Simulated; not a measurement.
# C2H7Cl4NSn at 11 levels of theory: results, times and hardware

C2H7Cl4NSn has 15 atoms, and is taken here as neutral and with spin multiplicity 1. A run at the CCSD(T)/def2-TZVPP level (409 basis functions) took 28 s, on one NVIDIA H100 GPU and 4 threads of an AMD EPYC 7R13 (Zen 3).

Neighbour distances include: Sn–Cl 2.29 to 2.31 Å, Sn–N 2.03 Å, C–N 1.46 Å, Cl–H 1.37 Å. No bond of normal length joins C2H6Cl3NSn and HCl, which come within 1.59 Å. The geometry need not be a minimum. Single points, computed with an electronic-structure code. Settings: core potential. Each one ran with one NVIDIA H100 GPU and 4 threads of an AMD EPYC 7R13 (Zen 3).

| Method | Basis | Energy (hartree) | Correlation energy (hartree) | HOMO–LUMO gap (eV) | Wall time | Notes |
| --- | --- | --- | --- | --- | --- | --- |
| BLYP-D4 | def2-TZVPP (409 functions) | −2190.43591 | – | – | 12 s |  |
| PBE-D4 | def2-TZVPP (409 functions) | −2189.62106 | – | – | 11 s |  |
| B97M-V | def2-TZVPP (409 functions) | −2190.05760 | – | – | 8.0 s |  |
| r²SCAN-D4 | def2-TZVPP (409 functions) | −2190.42551 | – | – | 13 s |  |
| B3LYP-D4 | def2-TZVPP (409 functions) | −2190.69873 | – | – | 7.0 s |  |
| PBE0-D4 | def2-TZVPP (409 functions) | −2189.79208 | – | 5.12 | 7.0 s |  |
| ωB97M-V | def2-TZVPP (409 functions) | −2190.33137 | – | – | 4.2 s |  |
| B2PLYP | def2-TZVPP (409 functions) | −2189.68702 | – | – | 4.2 s | 27 frozen orbitals |
| MP2 | def2-QZVPP (743 functions) | −2187.90934 | −1.99538 | – | 7.5 s | 27 frozen orbitals |
| RPA@PBE | def2-TZVPP (409 functions) | −2188.38765 | −2.64020 | – | 7.5 s | 27 frozen orbitals |
| CCSD(T) | def2-TZVPP (409 functions) | −2187.66475 | −1.81141 | – | 28 s | 27 frozen orbitals |

No ratio to PBE-D4/def2-TZVPP is drawn for the higher levels, because of different settings or a GPU on a shared host.

The CCSD(T)/def2-TZVPP run was launched with `dft run in.yaml --threads 4 --pin off --events-out ev --progress --plain --max-ram 66560MiB --backend cuda --devices 0, --max-vram 37GiB`.

Each time is the wall time of a single run on a host shared with other jobs, which makes it rough. Other jobs may have used the GPU too. The program was a development build of December 2026, and later builds may differ in speed. Unless noted, its times include a search for a lower state from other starts. The results hold for the settings shown, and need not be converged.
